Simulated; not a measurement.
Ca3SiO: results and run times by method

The system is a crystal of composition Ca3SiO. A run at the HSE06 level (5 atoms, 4×4×4 k mesh) needed 13 s, on one NVIDIA H100 GPU and 2 threads of an AMD EPYC 7R13 (Zen 3). Every run below took under a minute.

Cell: 5 atoms, space group Pm-3m, edges of 4.696 Å, angles of 90°, 20.71 Å³ per atom. Single points with forces and stress, computed with an electronic-structure code. Settings: no spin polarisation.

Method  Basis        k mesh  Gap (eV)  Pressure (GPa)  Wall time  Hardware                                            Notes
PBE     PAW, 420 eV  6×6×6   none      0.8             2.5 s      2 threads, AMD EPYC 7R13 (Zen 3)                    also bands on a path and fields on a grid
r²SCAN  PAW, 500 eV  4×4×4   0.18      0.0             2.9 s      2 threads, Arm Neoverse V1
HSE06   PAW, 420 eV  4×4×4   0.48      0.3             13 s       1 × NVIDIA H100 + 2 threads, AMD EPYC 7R13 (Zen 3)  also bands on a path and fields on a grid
PBE0    PAW, 420 eV  4×4×4   1.08      0.2             20 s       1 × NVIDIA H100 + 2 threads, AMD EPYC 7R13 (Zen 3)  also bands on a path and fields on a grid

No ratio to PBE is drawn for r²SCAN, HSE06 or PBE0, since the runs differ in hardware and settings.

Starting cell: 5 atoms, space group Pm-3m, edges of 4.717 Å, angles of 90°, 20.99 Å³ per atom. Relaxations of cell and atoms, run with an electronic-structure code. Settings: a 6×6×6 k mesh; no spin polarisation. Hardware for each run: 2 threads of an AMD EPYC 7R13 (Zen 3).

Method  Basis        Relaxed volume (Å³/atom)  Gap (eV)  Wall time  Notes
LDA     PAW, 420 eV  19.43                     none      5.8 s
r²SCAN  PAW, 500 eV  20.71                     0.18      10 s       also fields on a grid

No ratio is drawn from the two times, since the runs differ in settings.

The r²SCAN (relaxation) run was launched with:
    dft run input.yaml --threads 2 --pin off --max-ram 20275MiB --backend cpu --events-out ev --progress --plain --runs-dir out

Each time is the wall time of a single run on a host shared with other jobs, which makes it rough. Other jobs may have used the GPU too. The program was a development build of December 2026, and later builds may differ in speed. Gaps are read on the k mesh, which can miss the band edges. Results belong to these settings; their convergence is not shown here.
